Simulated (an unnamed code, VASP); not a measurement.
# The cost of calculations on Tl2PbCl4

The system is a crystal of composition Tl2PbCl4. A relaxation of cell and atoms at the r²SCAN+rVV10 level (7 atoms, 6×6×6 k mesh) needed 5.1 min in the unnamed code, on 4 threads of an Arm Neoverse V1.

Starting cell: 7 atoms, space group I-4, edges of 8.787 Å, angles of 133.9°, 133.9° and 67.2°, 49.45 Å³ per atom. Relaxation of cell and atoms, computed with the unnamed code. Settings: plane waves to 500 eV with PAW; a 6×6×6 k mesh; no spin polarisation. r²SCAN+rVV10 took 5.1 min on 4 threads of an Arm Neoverse V1. Result: relaxed volume 46.11 Å³/atom, gap 3.37 eV.

The cell is the same as at the start above. Single point with forces, stress and fields on a grid, run with VASP 6.6.1. Settings: plane waves to 520 eV with PAW (Cl, Pb_d, Tl_d); a 6×6×6 k mesh; no spin polarisation; PBEsol. Result: gap 2.90 eV, pressure 0.0 GPa, largest force 0.006 eV/Å.

The r²SCAN+rVV10 run was launched with `dft run input.yaml --threads 4 --pin off --max-ram 4608MiB --backend cpu --events-out ev --progress --plain --runs-dir out`.

Each time is the wall time of a single run on a shared host, where other jobs can slow it. The times of the unnamed code are those of a development build of December 2026. Gaps are read on the k mesh, which can miss the band edges. The results hold for the settings shown, and need not be converged.
